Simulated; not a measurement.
What LDA and CCSD(T) cost for C6H11ClO2

C6H11ClO2 (SMILES CCOC(=O)CCCCl) has 20 atoms, and is taken here as neutral and with spin multiplicity 1. A run at the CCSD(T)/x2c-TZVPPall level (444 basis functions) needed 2.7 min, on one NVIDIA H100 GPU and 4 threads of an AMD EPYC 7R13 (Zen 3). Every run below took under five minutes.

Neighbour distances: C–Cl 1.78 Å, C–O 1.20 to 1.43 Å, C–C 1.51 to 1.52 Å, C–H 1.09 Å. Single points, run with an electronic-structure code. Each run used one NVIDIA H100 GPU and 4 threads of an AMD EPYC 7R13 (Zen 3).

Method     Basis                         Energy (hartree)  Correlation energy (hartree)  HOMO–LUMO gap (eV)  Dipole (D)  Wall time  Notes
LDA        def2-TZVPP (444 functions)    −841.34486        –                             5.43                –           6.0 s
BLYP-D4    def2-TZVPP (444 functions)    −845.98030        –                             5.49                –           8.0 s
B97M-V     def2-TZVPP (444 functions)    −845.94403        –                             6.31                –           9.5 s
r²SCAN-D4  def2-TZVPP (444 functions)    −845.85772        –                             6.08                3.79        7.5 s      also forces
BHLYP-D4   def2-TZVPP (444 functions)    −845.89210        –                             10.74               –           7.5 s
HSE06-D4   def2-TZVPP (444 functions)    −845.48703        –                             7.42                –           8.0 s
PBE0-D4    def2-TZVPP (444 functions)    −845.51676        –                             8.21                –           6.0 s
PBE-QIDH   def2-TZVPP (444 functions)    −845.36599        –                             –                   –           10 s       13 frozen orbitals
MP2        def2-TZVPP (444 functions)    −844.69737        −1.66881                      –                   –           5.5 s      13 frozen orbitals
RPA@PBE    def2-TZVPP (444 functions)    −845.62306        −2.69463                      –                   –           10 s       13 frozen orbitals
CCSD(T)    x2c-TZVPPall (444 functions)  −846.76742        −2.13644                      –                   –           2.7 min    no frozen orbitals

No ratio to LDA/def2-TZVPP is drawn for the higher levels, because of different settings or a GPU on a shared host.

The CCSD(T)/x2c-TZVPPall run was launched with:
    dft run in.yaml --threads 4 --pin off --events-out ev --progress --plain --max-ram 66560MiB --backend cuda --devices 0, --max-vram 37GiB

Times are wall-clock times, each measured once on a shared host, where other jobs can slow it. Other jobs may have used the GPU too. The times of the program are those of a development build of December 2026. Unless noted, its times include a search for a lower state from other starts. Results belong to these settings; their convergence is not shown here.
